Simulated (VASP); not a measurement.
# How long does r²SCAN take for Sr2Hf2TeO5?

The system is a supercell of composition Sr2Hf2TeO5 with a charge of −1 per cell. A run at the r²SCAN+rVV10 level (10 atoms, 2×2×2 shifted k mesh) finished in 4.0 min in VASP, with 1 MPI rank on an Intel Xeon. Every run below took under five minutes.

Cell: 10 atoms, edges of 8.211, 4.106 and 4.106 Å, angles of 90°, 13.84 Å³ per atom. Single points with forces, stress and populations, computed with VASP 6.6.1. Settings: a 2×2×2 shifted k mesh; spin-polarised. Each run used 1 MPI rank on an Intel Xeon.
- PBEsol (plane waves to 520 eV with PAW (Hf_pv, O, Sr_sv, Te)): 58 s; largest force 22.171 eV/Å, net moment 0.70 μB
- r²SCAN+rVV10 (plane waves to 580 eV with PAW (Hf_pv, O, Sr_sv, Te); also fields on a grid): 4.0 min; largest force 22.467 eV/Å, net moment 0.98 μB

No ratio is drawn from the two times, since the runs differ in settings. The forces show that the atoms are well away from equilibrium. The time of r²SCAN+rVV10 includes a first step with PBE, which took 72 s.

Each step of the r²SCAN+rVV10 run was launched with `mpirun -np 1 vasp_std > vasp.out`.

Times are wall-clock times, each measured once on a shared host, where other jobs can slow it. The 2×2×2 mesh is coarse, and a denser one would cost more. Results belong to these settings; their convergence is not shown here.
